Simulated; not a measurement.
# What r²SCAN and CCSD(T) cost for CBClF

CBClF has 4 atoms, and is taken here with a charge of +1 and with spin multiplicity 3, which need not be its ground state. A run at the CCSD(T)/def2-TZVPP level (135 basis functions) needed 9.3 s, on 2 threads of an Intel Xeon 6975P-C (Granite Rapids).

Neighbour distances: B–Cl 1.62 Å, C–F 1.22 Å, B–C 1.40 Å. Single point, computed with an electronic-structure code. Settings: def2-TZVPP (135 functions); unrestricted. CCSD(T) (8 frozen orbitals) took 9.3 s on 2 threads of an Intel Xeon 6975P-C (Granite Rapids). Result: energy −621.85182 hartree, correlation energy −0.66091 hartree.

Another geometry was used too. Neighbour distances: B–Cl 1.58 Å, C–F 1.25 Å, B–C 1.38 Å. Single point, run with an electronic-structure code. Settings: def2-SVP (60 functions); unrestricted; no search from other starts. r²SCAN-D4 took 0.85 s on 2 threads of an Intel Xeon 6975P-C (Granite Rapids). Result: energy −622.19331 hartree.

The CCSD(T)/def2-TZVPP run was launched with `dft run input.yaml --threads 2 --pin off --max-ram 4350MiB --events-out events.jsonl --progress --plain --runs-dir runs`.

Times are wall-clock times, each measured once on a host shared with other jobs, which makes it rough. The times of the program are those of a development build of December 2026. Unless noted, its times include a search for a lower state from other starts. Results belong to these settings; their convergence is not shown here.
